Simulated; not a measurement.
# How long does CCSD(T) take for HfICl2F?

HfICl2F (SMILES [F][Hf]([Cl])([Cl])[I]) has 5 atoms, and is taken here as neutral and with spin multiplicity 1. A run at the CCSD(T)/def2-TZVPP level (221 basis functions) took 81 s, on 4 threads of an Arm Neoverse V2. Every run below took under five minutes.

Neighbour distances: Hf–I 2.69 Å, Hf–Cl 2.32 Å, Hf–F 1.88 Å. Single points, run with an electronic-structure code. Settings: core potential. Each run used 4 threads of an Arm Neoverse V2.

| Method | Basis | Energy (hartree) | Correlation energy (hartree) | HOMO–LUMO gap (eV) | Dipole (D) | Wall time | Notes |
| --- | --- | --- | --- | --- | --- | --- | --- |
| LDA | def2-TZVPP (221 functions) | −1362.24934 | – | 4.29 | – | 1.2 s |  |
| BLYP-D4 | def2-TZVPP (221 functions) | −1366.30205 | – | 4.31 | – | 2.2 s |  |
| B97M-V | def2-TZVPP (221 functions) | −1366.09835 | – | 4.89 | – | 9.0 s |  |
| r²SCAN-D4 | def2-TZVPP (221 functions) | −1366.42298 | – | 4.83 | 0.33 | 5.5 s | also forces |
| B3LYP5 | def2-TZVPP (221 functions) | −1366.21185 | – | – | – | 3.4 s |  |
| HSE06-D4 | def2-TZVPP (221 functions) | −1365.96301 | – | 5.49 | – | 4.2 s |  |
| PBE0-D4 | def2-TZVPP (221 functions) | −1365.98499 | – | 6.25 | – | 3.6 s |  |
| PBE-QIDH | def2-TZVPP (221 functions) | −1365.57262 | – | – | – | 7.0 s | 15 frozen orbitals |
| MP2 | def2-QZVPP (360 functions) | −1364.74404 | −1.71764 | – | – | 12 s | 15 frozen orbitals |
| RPA@PBE | def2-TZVPP (221 functions) | −1364.96293 | −2.04730 | – | – | 6.5 s | 15 frozen orbitals |
| CCSD(T) | def2-TZVPP (221 functions) | −1364.46996 | −1.47545 | – | – | 81 s | 15 frozen orbitals |

On like hardware and at like settings, PBE-QIDH/def2-TZVPP took about 5.8 times as long as LDA/def2-TZVPP, RPA@PBE/def2-TZVPP about 5.4 times and CCSD(T)/def2-TZVPP about 68 times. No ratio to LDA/def2-TZVPP is drawn for r²SCAN-D4/def2-TZVPP or MP2/def2-QZVPP, since the runs differ in settings.

The CCSD(T)/def2-TZVPP run was launched with `dft run in.yaml --threads 4 --pin off --events-out ev --progress --plain --max-ram 10444MiB`.

Times are wall-clock times, each measured once on a shared host, where other jobs can slow it. The times of the program are those of a development build of December 2026. Unless noted, its times include a search for a lower state from other starts. Results belong to these settings; their convergence is not shown here.
